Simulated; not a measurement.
# The cost of calculations on PdCl2

PdCl2 has 3 atoms, and is taken here with a charge of +1 and with spin multiplicity 2. A run at the PBE0-D4/def2-TZVP level (114 basis functions) needed 7.5 s, on 4 threads of an Arm Neoverse V1. Every run below took under ten seconds.

Neighbour distances: Pd–Cl 2.17 Å. Single points, computed with an electronic-structure code. Settings: def2-TZVP (114 functions); unrestricted; core potential. Hardware for each run: 4 threads of an Arm Neoverse V1.

| Method | Energy (hartree) | Wall time | Notes |
| --- | --- | --- | --- |
| PBE-D4 | −1047.65310 | 3.2 s | no search from other starts; started from an earlier run |
| r²SCAN-D4 | −1047.97820 | 9.0 s | no search from other starts; started from an earlier run |
| PBE0-D4 | −1047.66547 | 7.5 s |  |

No ratio to PBE-D4 is drawn for r²SCAN-D4 or PBE0-D4, because of different settings or a start from an earlier run.

The PBE0-D4 run was launched with `dft run in.yaml --threads 4 --pin off --events-out ev --progress --plain --max-ram 3916MiB`.

Each time is the wall time of a single run on a shared host, where other jobs can slow it. The times of the program are those of a development build of December 2026. Unless noted, its times include a search for a lower state from other starts. The results hold for the settings shown, and need not be converged.
